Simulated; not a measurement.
# Timings for CHFSi: r²SCAN, CCSD(T) and more

CHFSi (SMILES [CH]=[Si-]F) has 4 atoms, and is taken here with a charge of −1 and with spin multiplicity 2. A run at the CCSD(T)/def2-SVPD level (75 basis functions) needed 29 s, on 1 thread of an AMD EPYC (Zen 3).

Neighbour distances: Si–F 1.73 Å, Si–C 1.73 Å, C–H 1.10 Å. Single points, run with an electronic-structure code. Settings: unrestricted. Each run used 1 thread of an AMD EPYC (Zen 3).

| Method | Basis | Energy (hartree) | Correlation energy (hartree) | Wall time | Notes |
| --- | --- | --- | --- | --- | --- |
| PBE0 | def2-TZVPD (129 functions) | −427.81454 | – | 14 s | also forces |
| MP2 | def2-TZVPPD (142 functions) | −427.34654 | −0.49621 | 29 s | 7 frozen orbitals |
| CCSD(T) | def2-SVPD (75 functions) | −427.03568 | −0.45347 | 29 s | 7 frozen orbitals |

No ratio to PBE0/def2-TZVPD is drawn for MP2/def2-TZVPPD or CCSD(T)/def2-SVPD, since the runs differ in settings. ⟨S²⟩ of the unrestricted determinant reaches 1.05, against 0.75 for a pure spin state. The T1 diagnostic reaches 0.050, so coupled cluster is less dependable here than usual.

Another geometry was used too. Neighbour distances: Si–F 1.82 Å, Si–C 1.73 Å, C–H 1.12 Å. Single point, computed with an electronic-structure code. Settings: def2-SVPD (75 functions); unrestricted; no search from other starts. r²SCAN-D4 took 5.7 s on 1 thread of an AMD EPYC (Zen 3). Result: energy −427.72492 hartree.

The highest filled level lies above zero in at least one run, where the extra charge is then held only by the finite basis.

The CCSD(T)/def2-SVPD run was launched with `dft run input.yaml --threads 1 --pin off --max-ram 2610MiB --events-out events.jsonl --progress --plain --runs-dir runs`.

Each time is the wall time of a single run on a host shared with other jobs, which makes it rough. The program was a development build of December 2026, and later builds may differ in speed. Unless noted, its times include a search for a lower state from other starts. Results belong to these settings; their convergence is not shown here.
